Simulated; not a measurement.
# The cost of calculations on C2H10N2OSi

C2H10N2OSi (SMILES CN[SiH](N)OC) has 16 atoms, and is taken here as neutral and with spin multiplicity 1. A run at the CCSD(T)/def2-SVP level (138 basis functions) needed 25 s, on 4 threads of an Arm Neoverse V1. Every run below took under a minute.

Neighbour distances include: Si–O 1.67 Å, Si–N 1.72 Å, C–O 1.40 Å, C–N 1.45 Å. Single points, run with an electronic-structure code. Each run used 4 threads of an Arm Neoverse V1.
- MP2 (def2-TZVPP, 337 functions; 10 frozen orbitals): 9.0 s; energy −555.61376 hartree, correlation energy −1.13768 hartree
- CCSD(T) (def2-SVP, 138 functions; 10 frozen orbitals): 25 s; energy −555.04611 hartree, correlation energy −0.99644 hartree

No cost ratio is given, since the runs differ in settings.

Another geometry was used too. Neighbour distances include: Si–O 1.63 Å, Si–N 1.72 to 1.73 Å, C–O 1.40 Å, C–N 1.44 Å. Single point, computed with an electronic-structure code. Settings: def2-SVP (138 functions); no search from other starts. r²SCAN-D4 took 1.8 s on 4 threads of an Arm Neoverse V1. Result: energy −556.05886 hartree.

The CCSD(T)/def2-SVP run was launched with `dft run input.yaml --threads 4 --pin off --max-ram 7830MiB --events-out events.jsonl --progress --plain --runs-dir runs`.

Each time is the wall time of a single run on a shared host, where other jobs can slow it. The program was a development build of December 2026, and later builds may differ in speed. Unless noted, its times include a search for a lower state from other starts. Results belong to these settings; their convergence is not shown here.
